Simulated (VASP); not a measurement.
# Timings for Na2Be2H6: PBEsol and r²SCAN

The system is a slab of composition Na2Be2H6. A run at the r²SCAN level (10 atoms, 6×6×1 shifted k mesh) finished in 7.4 min in VASP, with 1 MPI rank on an Intel Xeon. Every run below took under ten minutes.

Cell: 10 atoms, edges of 3.273, 3.264 and 18.324 Å, angles of 90°. Single point with forces and stress, computed with VASP 6.6.1. Settings: plane waves to 520 eV with PAW (Be, H, Na_pv); a 4×4×1 k mesh; no spin polarisation. PBEsol took 28 s with 1 MPI rank on an Intel Xeon 6975P-C (Granite Rapids). Result: gap 1.37 eV, largest force 3.167 eV/Å.

The forces show that the atoms are well away from equilibrium.

Another structure of this composition: 10 atoms, edges of 3.283, 3.291 and 22.225 Å, angles of 90°, 90° and 89.9°. Single point with forces and stress, computed with VASP 6.6.1. Settings: plane waves to 580 eV with PAW (Be, H, Na_pv); a 6×6×1 shifted k mesh; no spin polarisation. r²SCAN took 7.4 min with 1 MPI rank on an Intel Xeon. Result: gap 2.39 eV, largest force 2.125 eV/Å.

The forces show that the atoms are well away from equilibrium. The time of r²SCAN includes a first step with PBE, which took 2.6 min.

Each step of the r²SCAN run was launched with `mpirun -np 1 vasp_std > vasp.out`.

Each time is the wall time of a single run on a host shared with other jobs, which makes it rough. Gaps lie between the cell's highest filled and lowest empty level on the k mesh. Results belong to these settings; their convergence is not shown here.
